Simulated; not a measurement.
BSi2H4Cl: results and run times by method

BSi2H4Cl (SMILES B[SiH]([SiH])Cl) has 8 atoms, and is taken here as neutral and with spin multiplicity 1. A run at the r²SCAN-D4/def2-SVP level (88 basis functions) took 1.4 s, on 1 thread of an Intel Xeon 6975P-C (Granite Rapids). Every run below took under ten seconds.

Neighbour distances include: Si–Cl 2.13 Å, Si–Si 2.31 Å, B–Si 1.93 Å, Si–H 1.48 to 1.50 Å. Single points, computed with an electronic-structure code. Hardware for each run: 1 thread of an Intel Xeon 6975P-C (Granite Rapids).

Method     Basis                    Energy (hartree)  HOMO–LUMO gap (eV)  Wall time  Notes
r²SCAN-D4  def2-SVP (88 functions)  −1065.91978       1.73                1.4 s      no search from other starts
HF         STO-3G (36 functions)    −1052.45178       –                   0.16 s

No cost ratio is given, since the runs differ in settings.

The r²SCAN-D4/def2-SVP run was launched with:
    dft run input.yaml --threads 1 --pin off --max-ram 2610MiB --events-out events.jsonl --progress --plain --runs-dir runs

Each time is the wall time of a single run on a host shared with other jobs, which makes it rough. The program was a development build of December 2026, and later builds may differ in speed. Unless noted, its times include a search for a lower state from other starts. Results belong to these settings; their convergence is not shown here.
